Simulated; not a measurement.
# SnGe3: results and run times by method

The system is a periodic cell of composition SnGe3. A run at the HSE06 level (64 atoms, 1×1×1 shifted k mesh) needed 1.7 min, on one NVIDIA H100 GPU and 4 threads of an AMD EPYC 7R13 (Zen 3). Every run below took under five minutes.

Cell: 64 atoms, space group P1, edges of 11.790 Å, angles of 90°, 25.61 Å³ per atom. Single point with forces, populations and analysis of states, computed with an electronic-structure code. Settings: plane waves to 420 eV with PAW; a 1×1×1 shifted k mesh; no spin polarisation; symmetry off. HSE06 took 1.7 min on one NVIDIA H100 GPU and 4 threads of an AMD EPYC 7R13 (Zen 3). Result: largest force 0.080 eV/Å.

At one k point in this cell, the results of HSE06 may be off.

Starting cell: 64 atoms, space group P1, edges of 11.783 Å, angles of 90°, 25.56 Å³ per atom. Relaxation of the atoms and part of the cell, run with an electronic-structure code. Further output: populations. Settings: plane waves to 420 eV with PAW; a 1×1×1 shifted k mesh; no spin polarisation; symmetry off. PBEsol took 28 s on one NVIDIA H100 GPU and 4 threads of an AMD EPYC 7R13 (Zen 3). Result: relaxed volume 25.61 Å³/atom, gap 0.17 eV.

The HSE06 run was launched with `dft run in.yaml --threads 4 --pin off --max-ram 61750MiB --runs-dir r --events-out ev --progress --plain --backend cuda --devices 0, --max-vram 37GiB`.

Each time is the wall time of a single run on a host shared with other jobs, which makes it rough. Other jobs may have used the GPU too. The program was a development build of December 2026, and later builds may differ in speed. Gaps are read on the k mesh, which can miss the band edges. Results belong to these settings; their convergence is not shown here.
